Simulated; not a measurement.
# How long does CCSD(T) take for Ga2H2Cl4?

Ga2H2Cl4 has 8 atoms, and is taken here as neutral and with spin multiplicity 1. A run at the CCSD(T)/def2-SVP level (146 basis functions) needed 43 s, on 2 threads of an Arm Neoverse V2. Every run below took under a minute.

Neighbour distances: Ga–Ga 2.83 Å, Ga–Cl 2.13 to 2.37 Å, Ga–H 1.54 to 1.76 Å. Single points, computed with an electronic-structure code. Each one ran with 2 threads of an Arm Neoverse V2.
- MP2 (def2-TZVPP, 292 functions; 38 frozen orbitals): 17 s; energy −5687.17039 hartree, correlation energy −1.21040 hartree
- CCSD(T) (def2-SVP, 146 functions; 38 frozen orbitals): 43 s; energy −5685.85353 hartree, correlation energy −1.01962 hartree

No cost ratio is given, since the runs differ in settings.

The CCSD(T)/def2-SVP run was launched with `dft run input.yaml --threads 2 --pin off --max-ram 6090MiB --events-out events.jsonl --progress --plain --runs-dir runs`.

Times are wall-clock times, each measured once on a host shared with other jobs, which makes it rough. The program was a development build of December 2026, and later builds may differ in speed. Unless noted, its times include a search for a lower state from other starts. The results hold for the settings shown, and need not be converged.
